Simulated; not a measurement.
# Mo2N6H12 at 3 levels of theory: results, times and hardware

Mo2N6H12 has 20 atoms, and is taken here with a charge of +1 and with spin multiplicity 2. A run at the PBE-QIDH/def2-TZVP level (338 basis functions) finished in 4.0 min, on 4 threads of an Arm Neoverse V2, building on an earlier run.

Neighbour distances: Mo–Mo 2.21 Å, Mo–N 1.96 Å, N–H 1.03 Å. Single points, computed with an electronic-structure code. Settings: def2-TZVP (338 functions); unrestricted; no search from other starts; core potential. Each one ran with 4 threads of an Arm Neoverse V2.

| Method | Energy (hartree) | Wall time | Notes |
| --- | --- | --- | --- |
| PBE-D4 | −471.93555 | 43 s | started from an earlier run |
| PBE0-D4 | −471.80454 | 3.6 min |  |
| PBE-QIDH | −471.54325 | 4.0 min | 6 frozen orbitals; started from an earlier run |

No ratio to PBE-D4 is drawn for PBE0-D4 or PBE-QIDH, because of different settings or a start from an earlier run. ⟨S²⟩ of the unrestricted determinant reaches 1.00, against 0.75 for a pure spin state.

The PBE-QIDH run was launched with `dft run in.yaml --threads 4 --pin off --events-out ev --progress --plain --max-ram 8704MiB`.

Times are wall-clock times, each measured once on a shared host, where other jobs can slow it. The program was a development build of December 2026, and later builds may differ in speed. Results belong to these settings; their convergence is not shown here.
